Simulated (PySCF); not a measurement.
# How long does PBE0 take for C6H6S3Si?

C6H6S3Si (SMILES [SiH3]Sc1cc2sccc2s1) has 16 atoms, and is taken here as neutral and with spin multiplicity 1. An NMR calculation at the PBE0/pcSseg-1 level (228 basis functions) needed 2.2 min in PySCF, on 1 thread of an Intel Xeon at 2.5 GHz. Every run below took under five minutes.

Neighbour distances include: Si–S 2.16 Å, C–S 1.73 to 1.76 Å, C–C 1.37 to 1.42 Å, Si–H 1.49 Å. NMR calculations, run with PySCF 2.14.0 (with in-house routines). Settings: pcSseg-1 (228 functions); density fitting. Hardware for each run: 1 thread of an Intel Xeon at 2.5 GHz.

| Method | Mean C shielding (ppm) | Mean H shielding (ppm) | HOMO–LUMO gap (eV) | Wall time | Notes |
| --- | --- | --- | --- | --- | --- |
| PBE0 | 46.6 | 25.29 | 5.18 | 2.2 min | also field gradients |
| ωB97X-D | 44.6 | 25.42 | 8.49 | 2.5 min |  |

No cost ratio is given, since the runs differ in settings.

Times are wall-clock times, each measured once on a host shared with other jobs, which makes it rough. Results belong to these settings; their convergence is not shown here.
